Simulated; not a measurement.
# Timings for Ge2SiH8O: r²SCAN, CCSD(T) and more

Ge2SiH8O (SMILES O[SiH]([GeH3])[GeH3]) has 12 atoms, and is taken here as neutral and with spin multiplicity 1. A run at the CCSD(T)/def2-SVP level (136 basis functions) needed 47 s, on 2 threads of an Intel Xeon at 2.5 GHz (Skylake/Cascade Lake).

Neighbour distances include: Ge–Si 2.37 to 2.39 Å, Si–O 1.68 Å, Ge–H 1.54 Å, Si–H 1.50 Å. Single points, computed with an electronic-structure code. Each one ran with 2 threads of an Intel Xeon at 2.5 GHz (Skylake/Cascade Lake).

| Method | Basis | Energy (hartree) | Correlation energy (hartree) | Wall time | Notes |
| --- | --- | --- | --- | --- | --- |
| MP2 | def2-TZVPP (281 functions) | −4520.16800 | −0.89631 | 23 s | 24 frozen orbitals |
| CCSD(T) | def2-SVP (136 functions) | −4519.35901 | −0.82201 | 47 s | 24 frozen orbitals |

No ratio is drawn from the two times, since the runs differ in settings.

Another geometry was used too. Neighbour distances include: Ge–Si 2.33 to 2.34 Å, Si–O 1.63 Å, Ge–H 1.50 to 1.51 Å, Si–H 1.47 Å. Single point, computed with an electronic-structure code. Settings: def2-SVP (136 functions); no search from other starts. r²SCAN-D4 took 4.2 s on 2 threads of an Intel Xeon at 2.5 GHz (Skylake/Cascade Lake). Result: energy −4522.80550 hartree, HOMO–LUMO gap 5.88 eV.

The CCSD(T)/def2-SVP run was launched with `dft run input.yaml --threads 2 --pin off --max-ram 5220MiB --events-out events.jsonl --progress --plain --runs-dir runs`.

Each time is the wall time of a single run on a shared host, where other jobs can slow it. The program was a development build of December 2026, and later builds may differ in speed. Unless noted, its times include a search for a lower state from other starts. The results hold for the settings shown, and need not be converged.
